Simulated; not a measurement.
C6H15FO3Si at 10 levels of theory: results, times and hardware

C6H15FO3Si has 26 atoms, and is taken here as neutral and with spin multiplicity 1. A run at the CCSD(T)/def2-TZVP level (422 basis functions) needed 37 s, on one NVIDIA H100 GPU and 4 threads of an AMD EPYC 7R13 (Zen 3). Every run below took under a minute.

Neighbour distances include: Si–F 1.62 Å, Si–O 1.63 Å, C–O 1.42 Å, C–C 1.51 Å. Single points, computed with an electronic-structure code. Each one ran with one NVIDIA H100 GPU and 4 threads of an AMD EPYC 7R13 (Zen 3).

Method     Basis                      Energy (hartree)  Dipole (D)  Wall time  Notes
LDA        def2-TZVPP                 −847.49490        0.15        2.6 s      also forces
PBE-D4     def2-TZVPP                 −852.33157        0.17        2.5 s      also forces
B97M-V     def2-TZVPP                 −852.96587        0.18        4.3 s      also forces
r²SCAN-D4  def2-TZVPP                 −852.81943        0.16        3.0 s      also forces
B3LYP-D4   def2-TZVPP                 −853.20496        0.15        2.7 s      also forces
PBE0-D4    def2-TZVPP                 −852.40130        0.16        2.9 s      also forces
ωB97M-V    def2-TZVPP                 −852.89929        0.14        4.4 s      also forces
PBE-QIDH   def2-TZVPP                 −852.23270        –           3.8 s
MP2        def2-TZVPP                 −851.48464        –           2.5 s
CCSD(T)    def2-TZVP (422 functions)  −851.59861        –           37 s

No ratio to PBE-D4/def2-TZVPP is drawn for the higher levels, because of different settings or a GPU on a shared host.

Times are wall-clock times, each measured once on a shared host, where other jobs can slow it. Other jobs may have used the GPU too. The times of the program are those of a development build of December 2026. Unless noted, its times include a search for a lower state from other starts. The results hold for the settings shown, and need not be converged.
